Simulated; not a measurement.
# C38H24F6: results and run times by method

C38H24F6 (SMILES FC(F)(F)c1ccc(-c2ccc(-c3ccc(-c4ccc(-c5ccc(-c6ccc(C(F)(F)F)cc6)cc5)cc4)cc3)cc2)cc1) has 68 atoms, and is taken here as neutral and with spin multiplicity 1. A run at the PBE0-D4/def2-TZVP level (1508 basis functions) needed 15 s, on one NVIDIA H100 GPU and 4 threads of an AMD EPYC 7R13 (Zen 3), building on an earlier run. Every run below took under a minute.

Neighbour distances: C–F 1.35 to 1.36 Å, C–C 1.40 to 1.51 Å, C–H 1.10 Å. Single points, computed with an electronic-structure code. Settings: def2-TZVP (1508 functions); no search from other starts; density fitting; started from an earlier run. Hardware for each run: one NVIDIA H100 GPU and 4 threads of an AMD EPYC 7R13 (Zen 3).

| Method | Energy (hartree) | HOMO–LUMO gap (eV) | Dipole (D) | Wall time | Notes |
| --- | --- | --- | --- | --- | --- |
| PBE-D4 | −2060.08023 | 2.65 | 0.03 | 15 s | also forces |
| r²SCAN-D4 | −2061.37171 | 2.85 | – | 12 s |  |
| PBE0-D4 | −2060.17993 | 4.13 | – | 15 s |  |

No ratio to PBE-D4 is drawn for r²SCAN-D4 or PBE0-D4, since the runs differ in settings.

The PBE0-D4 run was launched with `dft run in.yaml --threads 4 --pin off --events-out ev --progress --plain --max-ram 66560MiB --backend cuda --devices 0, --max-vram 37GiB`.

Each time is the wall time of a single run on a shared host, where other jobs can slow it. Other jobs may have used the GPU too. The program was a development build of December 2026, and later builds may differ in speed. The results hold for the settings shown, and need not be converged.
